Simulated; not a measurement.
# C3H10GeO3: results and run times by method

C3H10GeO3 has 17 atoms, and is taken here with a charge of −1 and with spin multiplicity 2. A run at the PBE0-D4/def2-SVP level (166 basis functions) needed 18 s, on 4 threads of an Intel Xeon at 2.5 GHz. Every run below took under a minute.

Neighbour distances: Ge–O 1.77 to 1.78 Å, C–O 1.41 to 1.42 Å, Ge–H 1.53 Å, C–H 1.10 to 1.11 Å. Single points, computed with an electronic-structure code. Settings: def2-SVP (166 functions); unrestricted; no search from other starts. Hardware for each run: 4 threads of an Intel Xeon at 2.5 GHz.

| Method | Energy (hartree) | Wall time | Notes |
| --- | --- | --- | --- |
| LDA | −2416.52386 | 3.9 s | started from an earlier run |
| PBE-D4 | −2421.71742 | 6.5 s | started from an earlier run |
| PBE0-D4 | −2421.78092 | 18 s |  |

No ratio to PBE-D4 is drawn for PBE0-D4, since the runs differ in settings. The highest filled level lies above zero in at least one run, where the extra charge is then held only by the finite basis.

The PBE0-D4 run was launched with `dft run in.yaml --threads 4 --pin off --events-out ev --progress --plain --max-ram 4787MiB`.

Times are wall-clock times, each measured once on a shared host, where other jobs can slow it. The program was a development build of December 2026, and later builds may differ in speed. Results belong to these settings; their convergence is not shown here.
